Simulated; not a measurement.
# Ga3AlSb4 at 4 levels of theory: results, times and hardware

The system is a crystal of composition Ga3AlSb4. A run at the HSE06 level (8 atoms, 4×4×4 k mesh) took 2.6 min, on 4 threads of an Intel Xeon 6975P-C (Granite Rapids). Every run below took under five minutes.

Cell: 8 atoms, space group I-42m, edges of 7.526 Å, angles of 131.8°, 131.8° and 70.5°, 29.01 Å³ per atom. Single points with forces, stress and bands on a path, computed with an electronic-structure code. Settings: no spin polarisation. Each run used 4 threads of an Intel Xeon 6975P-C (Granite Rapids).

| Method | Basis | k mesh | Gap (eV) | Pressure (GPa) | Largest force (eV/Å) | Wall time | Notes |
| --- | --- | --- | --- | --- | --- | --- | --- |
| PBE | PAW, 420 eV | 6×6×6 | 0.31 | 1.7 | 0.058 | 11 s |  |
| r²SCAN | PAW, 500 eV | 6×6×6 | 0.71 | 0.0 | 0.004 | 12 s |  |
| HSE06 | PAW, 420 eV | 4×4×4 | 1.03 | 0.0 | 0.036 | 2.6 min |  |
| PBE0 | PAW, 420 eV | 4×4×4 | 1.60 | −0.1 | 0.028 | 2.7 min | also fields on a grid |

No ratio to PBE is drawn for r²SCAN, HSE06 or PBE0, since the runs differ in settings.

Starting cell: 8 atoms, space group I-42m, edges of 7.613 Å, angles of 131.8°, 131.8° and 70.5°, 30.03 Å³ per atom. Relaxation of cell and atoms, run with an electronic-structure code. Further output: fields on a grid. Settings: plane waves to 500 eV with PAW; a 6×6×6 k mesh; no spin polarisation. r²SCAN took 51 s on 4 threads of an Intel Xeon 6975P-C (Granite Rapids). Result: relaxed volume 29.01 Å³/atom, gap 0.71 eV.

The HSE06 run was launched with `dft run input.yaml --threads 4 --pin off --max-ram 6451MiB --backend cpu --events-out ev --progress --plain --runs-dir out`.

Each time is the wall time of a single run on a host shared with other jobs, which makes it rough. The times of the program are those of a development build of December 2026. Gaps are read on the k mesh, which can miss the band edges. Results belong to these settings; their convergence is not shown here.
